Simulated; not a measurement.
# What HSE06 and RPA@PBE cost for B2Cl4

B2Cl4 has 6 atoms, and is taken here with a charge of −1 and with spin multiplicity 2. A run at the RPA@PBE/aug-cc-pVDZ level (154 basis functions) finished in 55 s, on 1 thread of an Arm Neoverse V2.

Neighbour distances: B–Cl 1.74 Å, B–B 1.68 Å. Single points, computed with an electronic-structure code. Settings: aug-cc-pVDZ (154 functions); unrestricted. Each one ran with 1 thread of an Arm Neoverse V2.

| Method | Energy (hartree) | Correlation energy (hartree) | Wall time | Notes |
| --- | --- | --- | --- | --- |
| HSE06 | −1890.00149 | – | 51 s |  |
| RPA@PBE | −1888.70015 | −1.21214 | 55 s | 22 frozen orbitals; density fitting |

No cost ratio is given, since the runs differ in settings.

The RPA@PBE run was launched with `dft run molecule.yaml --threads 1 --pin off --max-ram 3480MiB --events-out events.jsonl --progress --plain --runs-dir runs`.

Times are wall-clock times, each measured once on a host shared with other jobs, which makes it rough. The program was a development build of December 2026, and later builds may differ in speed. Unless noted, its times include a search for a lower state from other starts. The results hold for the settings shown, and need not be converged.
